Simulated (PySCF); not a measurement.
The cost of calculations on C4H2F5N

C4H2F5N (SMILES FC(F)(F)C(F)(F)C1C=N1) has 12 atoms, and is taken here as neutral and with spin multiplicity 1. An NMR calculation at the PBE0/IGLO-II level (232 basis functions) took 42 s in PySCF, on 1 thread of an Intel Xeon Platinum 8259CL (Cascade Lake). Every run below took under five minutes.

Neighbour distances: C–F 1.33 to 1.36 Å, C–N 1.25 to 1.49 Å, C–C 1.46 to 1.55 Å, C–H 1.06 to 1.08 Å. NMR calculations, run with PySCF 2.14.0 (with in-house routines). Settings: density fitting. Hardware for each run: 1 thread of an Intel Xeon Platinum 8259CL (Cascade Lake).

Method  Basis                         Mean C shielding (ppm)  Mean H shielding (ppm)  HOMO–LUMO gap (eV)  Wall time  Notes
PBE0    IGLO-II (232 functions)       77.1                    26.08                   7.35                42 s
ωB97X   ANO-RCC-VDZP (150 functions)  80.7                    25.16                   12.41               88 s       continuum solvent, chloroform; also field gradients

No ratio is drawn from the two times, since the runs differ in settings.

Times are wall-clock times, each measured once on a host shared with other jobs, which makes it rough. The results hold for the settings shown, and need not be converged.
